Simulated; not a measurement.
# What PBE and r²SCAN cost for BaVO3

The system is a crystal of composition BaVO3. A relaxation of cell and atoms at the r²SCAN level (5 atoms, 10×10×10 k mesh) took 2.1 min, on 1 thread of an Arm Neoverse V2. Every run below took under five minutes.

Starting cell: 5 atoms, space group Pm-3m, edges of 3.982 Å, angles of 90°, 12.63 Å³ per atom. Relaxations of cell and atoms, run with an electronic-structure code. Further output: populations. Settings: a 10×10×10 k mesh; spin-polarised.
- PBE (plane waves to 420 eV with PAW): 94 s on 1 thread of an Arm Neoverse V1; relaxed volume 12.32 Å³/atom, no gap, net moment 0.37 μB
- r²SCAN (plane waves to 500 eV with PAW; also fields on a grid): 2.1 min on 1 thread of an Arm Neoverse V2; relaxed volume 12.19 Å³/atom, no gap, net moment 1.00 μB

No cost ratio is given, since the runs differ in hardware and settings.

The r²SCAN run was launched with `dft run input.yaml --threads 1 --pin off --max-ram 2560MiB --backend cpu --events-out ev --progress --plain --runs-dir out`.

Each time is the wall time of a single run on a host shared with other jobs, which makes it rough. The program was a development build of December 2026, and later builds may differ in speed. With spin, its times can include a search for a lower state. Some runs may not have reached the lowest state. Results belong to these settings; their convergence is not shown here.
